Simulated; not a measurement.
# The cost of calculations on TiN2

TiN2 has 3 atoms, and is taken here as neutral and with spin multiplicity 3, which need not be its ground state. A run at the CCSD(T)/def2-SVP level (59 basis functions) finished in 2.9 s, on 1 thread of an Arm Neoverse V2. Every run below took under five minutes.

Neighbour distances: Ti–N 1.99 Å, N–N 1.12 Å. Single points, computed with an electronic-structure code.

| Method | Basis | Energy (hartree) | Correlation energy (hartree) | Wall time | Hardware | Notes |
| --- | --- | --- | --- | --- | --- | --- |
| PBE | def2-TZVPP (126 functions) | −958.59237 | – | 35 s | 1 × NVIDIA H100 + 2 threads, AMD EPYC 7R13 (Zen 3) | unrestricted |
| B97M-V | def2-TZVPP (126 functions) | −958.69286 | – | 59 s | 1 × NVIDIA H100 + 2 threads, AMD EPYC 7R13 (Zen 3) | unrestricted |
| r²SCAN | def2-TZVPP (126 functions) | −958.84130 | – | 41 s | 1 × NVIDIA H100 + 2 threads, AMD EPYC 7R13 (Zen 3) | unrestricted |
| HF | def2-TZVPP (126 functions) | −957.34650 | – | 72 s | 1 thread, AMD EPYC 7R13 (Zen 3) | unrestricted |
| B3LYP | def2-TZVPP (126 functions) | −958.94577 | – | 42 s | 1 × NVIDIA H100 + 2 threads, AMD EPYC 7R13 (Zen 3) | unrestricted |
| PBE0 | def2-TZVPP (126 functions) | −958.59901 | – | 24 s | 1 × NVIDIA H100 + 2 threads, AMD EPYC 7R13 (Zen 3) | unrestricted |
| ωB97M-V | def2-TZVPP (126 functions) | −958.83894 | – | 35 s | 1 × NVIDIA H100 + 2 threads, AMD EPYC 7R13 (Zen 3) | unrestricted |
| B2PLYP | def2-TZVPP (126 functions) | −958.59595 | – | 17 s | 1 × NVIDIA H100 + 2 threads, AMD EPYC 7R13 (Zen 3) | 11 frozen orbitals; unrestricted |
| RPA@PBE | def2-TZVPP (126 functions) | −958.01582 | −0.77687 | 21 s | 1 × NVIDIA H100 + 2 threads, AMD EPYC 7R13 (Zen 3) | 11 frozen orbitals; unrestricted |
| CCSD(T) | def2-SVP (59 functions) | −957.63380 | −0.55949 | 2.9 s | 1 thread, Arm Neoverse V2 | 7 frozen orbitals; restricted open-shell; no search from other starts; density fitting |

No ratio to PBE/def2-TZVPP is drawn for the higher levels, because of different hardware or settings or searches for a lower state. ⟨S²⟩ of the unrestricted determinant reaches 3.03, against 2.00 for a pure spin state.

The CCSD(T)/def2-SVP run was launched with `dft run in.yaml --threads 1 --pin off --events-out ev --progress --plain --max-ram 2393MiB`.

Each time is the wall time of a single run on a host shared with other jobs, which makes it rough. Other jobs may have used the GPU too. The program was a development build of December 2026, and later builds may differ in speed. Unless noted, its times include a search for a lower state from other starts. The results hold for the settings shown, and need not be converged.
